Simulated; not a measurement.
# Timings for BaZnF4: PBE and r²SCAN

The system is a crystal of composition BaZnF4. A relaxation of cell and atoms at the r²SCAN+rVV10 level (6 atoms, 4×4×6 k mesh) finished in 39 s, on 2 threads of an AMD EPYC 7R13 (Zen 3). Every run below took under five minutes.

Starting cell: 6 atoms, space group Cmmm, edges of 5.325, 5.325 and 3.576 Å, angles of 90°, 90° and 91.5°, 16.89 Å³ per atom. Relaxation of cell and atoms, run with an electronic-structure code. Further output: fields on a grid. Settings: plane waves to 500 eV with PAW; a 4×4×6 k mesh; no spin polarisation. r²SCAN+rVV10 took 39 s on 2 threads of an AMD EPYC 7R13 (Zen 3). Result: relaxed volume 16.87 Å³/atom, gap 4.96 eV.

Starting cell: 12 atoms, space group Cmmm, edges of 5.463, 5.463 and 6.460 Å, angles of 90°, 90° and 91.9°, 16.06 Å³ per atom. Relaxation of cell and atoms, computed with an electronic-structure code. Settings: plane waves to 420 eV with PAW; a 2×2×2 k mesh; no spin polarisation. PBE took 65 s on 1 thread of an Arm Neoverse V1. Result: relaxed volume 17.78 Å³/atom, gap 4.44 eV.

The r²SCAN+rVV10 run was launched with `dft run input.yaml --threads 2 --pin off --max-ram 18432MiB --backend cpu --events-out ev --progress --plain --runs-dir out`.

Times are wall-clock times, each measured once on a shared host, where other jobs can slow it. The program was a development build of December 2026, and later builds may differ in speed. Gaps are read on the k mesh, which can miss the band edges. Results belong to these settings; their convergence is not shown here.
